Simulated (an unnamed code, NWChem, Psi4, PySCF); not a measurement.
# BHBr: results and run times by method

BHBr (SMILES [BH]Br) has 3 atoms, and is taken here as neutral and with spin multiplicity 2. A run at the CCSD(T)/def2-TZVPPD level (111 basis functions) finished in 62 s in the unnamed code, on 1 thread of an Arm Neoverse V1.

Neighbour distances: B–Br 1.87 Å, B–H 1.19 Å. Single points, computed with the unnamed code. Settings: unrestricted. Each one ran with 1 thread of an Arm Neoverse V1.

| Method | Basis | Energy (hartree) | Correlation energy (hartree) | Wall time | Notes |
| --- | --- | --- | --- | --- | --- |
| BLYP | STO-3G (24 functions) | −2570.92554 | – | 1.6 s |  |
| PBE | STO-3G (24 functions) | −2570.58091 | – | 1.6 s |  |
| r²SCAN | STO-3G (24 functions) | −2571.14167 | – | 4.8 s |  |
| HF | STO-3G (24 functions) | −2569.56178 | – | 0.18 s |  |
| HSE06 | STO-3G (24 functions) | −2570.81024 | – | 2.1 s |  |
| PBE0 | STO-3G (24 functions) | −2570.81204 | – | 1.6 s |  |
| ωB97M-V | STO-3G (24 functions) | −2571.15207 | – | 18 s |  |
| B2PLYP | STO-3G (24 functions) | −2570.69605 | – | 1.9 s | 10 frozen orbitals |
| MP2 | STO-3G (24 functions) | −2569.59533 | −0.03355 | 0.18 s | 10 frozen orbitals |
| RPA@PBE | STO-3G (24 functions) | −2569.64078 | −0.09188 | 1.7 s | 10 frozen orbitals |
| CCSD(T) | STO-3G (24 functions) | −2569.60969 | −0.04792 | 0.48 s | 10 frozen orbitals |
| CCSD(T) | def2-TZVPPD (111 functions) | −2598.03160 | −0.38199 | 62 s | 10 frozen orbitals |
| CCSDT | STO-3G (24 functions) | −2569.61019 | −0.04841 | 2.2 s | 10 frozen orbitals |
| CCSDT(Q) | STO-3G (24 functions) | −2569.61017 | −0.04840 | 5.7 s | 10 frozen orbitals |
| full CI | STO-3G (24 functions) | −2569.61011 | – | 1.1 s | 10 frozen orbitals |

No ratio to PBE/STO-3G is drawn for the higher levels, because of different settings or searches for a lower state. CCSDT(Q)/STO-3G lies 0.48 millihartree below CCSD(T)/STO-3G.

The geometry is the same as above. Single points, computed with PySCF 2.14.0. Settings: STO-3G (24 functions); unrestricted. Each run used 1 thread of an Arm Neoverse V1.

| Method | Energy (hartree) | Correlation energy (hartree) | Dipole (D) | Notes |
| --- | --- | --- | --- | --- |
| PBE | −2570.58091 | – | 0.13 |  |
| r²SCAN | −2571.14162 | – | 0.16 |  |
| B3LYP | −2571.05737 | – | 0.09 |  |
| B2PLYP | −2570.69605 | – | – | 10 frozen orbitals |
| MP2 | −2569.59533 | −0.03355 | – | 10 frozen orbitals |
| CISD | −2569.60749 | −0.04571 | – | 10 frozen orbitals |
| CCSD(T) | −2569.60969 | −0.04792 | – | 10 frozen orbitals |
| CCSDT | −2569.61019 | −0.04841 | – | 10 frozen orbitals |

CCSDT lies 0.50 millihartree below CCSD(T).

The geometry is the same as above. Single points, computed with Psi4 1.11. Settings: unrestricted.

| Method | Basis | Energy (hartree) | Dipole (D) | Hardware | Notes |
| --- | --- | --- | --- | --- | --- |
| BP86 | 3-21G (33 functions) | −2587.26430 | 0.73 | 1 thread, Intel Xeon Platinum 8581C (Emerald Rapids) |  |
| M06-L-D3(0) | heavy-aug-cc-pVTZ (119 functions) | −2599.49904 | 0.40 | 1 thread, Intel Xeon Platinum 8581C (Emerald Rapids) | density fitting |
| PBE0 | def2-SVP (51 functions) | −2598.87736 | 0.56 | 1 thread, AMD EPYC 9R45 (Zen 5) | also forces |

No ratio to BP86/3-21G is drawn for M06-L-D3(0)/heavy-aug-cc-pVTZ or PBE0/def2-SVP, since the runs differ in hardware or settings.

The geometry is the same as above. Single points with forces, computed with NWChem 7.3.0. Settings: unrestricted. Each run used 1 thread of an Intel Xeon 6975P-C (Granite Rapids).

| Method | Basis | Energy (hartree) | Dipole (D) |
| --- | --- | --- | --- |
| BP86 | 6-311G** (68 functions) | −2599.78442 | 0.57 |
| r²SCAN | cc-pVDZ (46 functions) | −2599.48657 | 0.49 |
| B3LYP | 6-311G** (68 functions) | −2599.54578 | 0.51 |

With matching settings and hardware, B3LYP/6-311G** took about as long as BP86/6-311G**. No ratio to BP86/6-311G** is drawn for r²SCAN/cc-pVDZ, since the runs differ in settings.

The CCSD(T)/def2-TZVPPD run was launched with `dft run in.yaml --threads 1 --pin off --max-ram 2610MiB --events-out events.jsonl --progress --plain --runs-dir runs`.

Each time is the wall time of a single run on a host shared with other jobs, which makes it rough. The times of the unnamed code are those of a development build of December 2026. Unless noted, its times include a search for a lower state from other starts. Results belong to these settings; their convergence is not shown here.
